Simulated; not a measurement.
Timings for C5CrO5: PBE0 and B3LYP

C5CrO5 has 11 atoms, and is taken here with a charge of −1 and with spin multiplicity 2. A geometry optimisation at the B3LYP/def2-TZVPD level (433 basis functions) needed 7.3 min, on 4 threads of an Arm Neoverse V2. Every run below took under ten minutes.

Neighbour distances at the start: Cr–C 1.89 to 1.93 Å, C–O 1.14 to 1.17 Å. Geometry optimisations, run with an electronic-structure code. Settings: def2-TZVPD (433 functions); unrestricted. Hardware for each run: 4 threads of an Arm Neoverse V2.

Method  Energy (hartree)  Wall time
B3LYP   −1611.53534       7.3 min
PBE0    −1610.66321       5.0 min

No ratio is drawn from the two times, because of possibly different numbers of steps.

The B3LYP run was launched with:
    dft run input.yaml --threads 4 --pin off --max-ram 10240MiB --backend cpu --events-out ev --progress --plain --runs-dir out

Times are wall-clock times, each measured once on a host shared with other jobs, which makes it rough. The times of the program are those of a development build of December 2026. Unless noted, its times include a search for a lower state from other starts. Results belong to these settings; their convergence is not shown here.
